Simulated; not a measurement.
Timings for Rb2ZnF4: PBE and r²SCAN

The system is a crystal of composition Rb2ZnF4. A relaxation of cell and atoms at the r²SCAN+rVV10 level (7 atoms, 4×4×6 k mesh) took 25 s, on 4 threads of an Arm Neoverse V2. Every run below took under five minutes.

Starting cell: 7 atoms, space group P4/mmm, edges of 6.395, 6.395 and 3.589 Å, angles of 90°, 20.97 Å³ per atom. Relaxation of cell and atoms, computed with an electronic-structure code. Further output: fields on a grid. Settings: plane waves to 500 eV with PAW; a 4×4×6 k mesh; no spin polarisation. r²SCAN+rVV10 took 25 s on 4 threads of an Arm Neoverse V2. Result: relaxed volume 20.53 Å³/atom, gap 4.06 eV.

Starting cell: 7 atoms, space group P4/mmm, edges of 5.985, 5.985 and 3.481 Å, angles of 90°, 17.81 Å³ per atom. Relaxation of cell and atoms, run with an electronic-structure code. Settings: plane waves to 420 eV with PAW; a 4×4×6 k mesh; no spin polarisation. PBE took 65 s on 1 thread of an Arm Neoverse V1. Result: relaxed volume 22.78 Å³/atom, gap 3.59 eV.

The r²SCAN+rVV10 run was launched with:
    dft run input.yaml --threads 4 --pin off --max-ram 4608MiB --backend cpu --events-out ev --progress --plain --runs-dir out

Times are wall-clock times, each measured once on a host shared with other jobs, which makes it rough. The times of the program are those of a development build of December 2026. Gaps are read on the k mesh, which can miss the band edges. The results hold for the settings shown, and need not be converged.
